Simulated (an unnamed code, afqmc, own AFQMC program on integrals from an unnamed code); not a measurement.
AlNH2: results and run times by method

AlNH2 has 4 atoms, and is taken here as neutral and with spin multiplicity 5, which need not be its ground state. A run at the CCSD(T)/def2-QZVPP level (187 basis functions) took 11 s in the unnamed code, on one NVIDIA H100 GPU and 1 thread of an AMD EPYC 7R13 (Zen 3).

Neighbour distances: Al–N 1.77 Å, N–H 1.01 Å. Single points, computed with the unnamed code.

Method    Basis                       Energy (hartree)  Correlation energy (hartree)  Wall time  Hardware                                            Notes
PBE       cc-pVDZ (42 functions)      −297.92244        –                             1.9 s      1 thread, AMD EPYC 7R13 (Zen 3)                     unrestricted
r²SCAN    cc-pVDZ (42 functions)      −298.08473        –                             1.4 s      1 thread, AMD EPYC 7R13 (Zen 3)                     unrestricted
HF        cc-pVDZ (42 functions)      −297.36296        –                             0.24 s     1 thread, AMD EPYC 7R13 (Zen 3)                     unrestricted
B3LYP     cc-pVDZ (42 functions)      −298.14486        –                             0.84 s     1 thread, AMD EPYC 7R13 (Zen 3)                     unrestricted
PBE0      cc-pVDZ (42 functions)      −297.95905        –                             0.90 s     1 thread, AMD EPYC 7R13 (Zen 3)                     unrestricted
ωB97M-V   cc-pVDZ (42 functions)      −298.07282        –                             3.3 s      1 thread, AMD EPYC 7R13 (Zen 3)                     unrestricted
B2PLYP    cc-pVDZ (42 functions)      −297.95197        –                             0.85 s     1 thread, AMD EPYC 7R13 (Zen 3)                     6 frozen orbitals; unrestricted
RPA@PBE   cc-pVDZ (42 functions)      −297.65047        −0.30030                      3.3 s      1 thread, AMD EPYC 7R13 (Zen 3)                     6 frozen orbitals; unrestricted
CCSD(T)   cc-pVDZ (42 functions)      −297.54690        −0.18394                      1.3 s      1 thread, AMD EPYC 7R13 (Zen 3)                     6 frozen orbitals; unrestricted
CCSD(T)   def2-QZVPP (187 functions)  −297.64670        −0.24359                      11 s       1 × NVIDIA H100 + 1 thread, AMD EPYC 7R13 (Zen 3)   6 frozen orbitals; unrestricted
CCSDT(Q)  cc-pVDZ (42 functions)      −297.54762        −0.18465                      12 s       1 thread, AMD EPYC 7R13 (Zen 3)                     6 frozen orbitals; unrestricted
CCSDTQ    6-31G (26 functions)        −297.42760        −0.10758                      16 s       1 × NVIDIA H100 + 2 threads, AMD EPYC 7R13 (Zen 3)  6 frozen orbitals; unrestricted
full CI   6-31G (26 functions)        −297.42758        –                             25 s       1 × NVIDIA H100 + 2 threads, AMD EPYC 7R13 (Zen 3)  6 frozen orbitals; restricted open-shell

No ratio to PBE/cc-pVDZ is drawn for the higher levels, because of different hardware or settings or searches for a lower state. CCSDT(Q)/cc-pVDZ lies 0.72 millihartree below CCSD(T)/cc-pVDZ.

The geometry is the same as above. Single point, run with afqmc (an in-house AFQMC program). Settings: cc-pVDZ (42 functions); unrestricted; 10 correlated electrons; integrals made beforehand; AFQMC/CISD (phaseless, with the CISD trial state; statistical error 0.08 millihartree). Result: energy −297.54755 hartree.

The CCSD(T)/def2-QZVPP run was launched with:
    dft run in.yaml --threads 1 --pin off --events-out ev --progress --plain --max-ram 24576MiB --backend cuda --devices 0, --max-vram 18GiB

Times are wall-clock times, each measured once on a host shared with other jobs, which makes it rough. Other jobs may have used the GPU too. The unnamed code was a development build of December 2026, and later builds may differ in speed. Unless noted, its times include a search for a lower state from other starts. The results hold for the settings shown, and need not be converged.
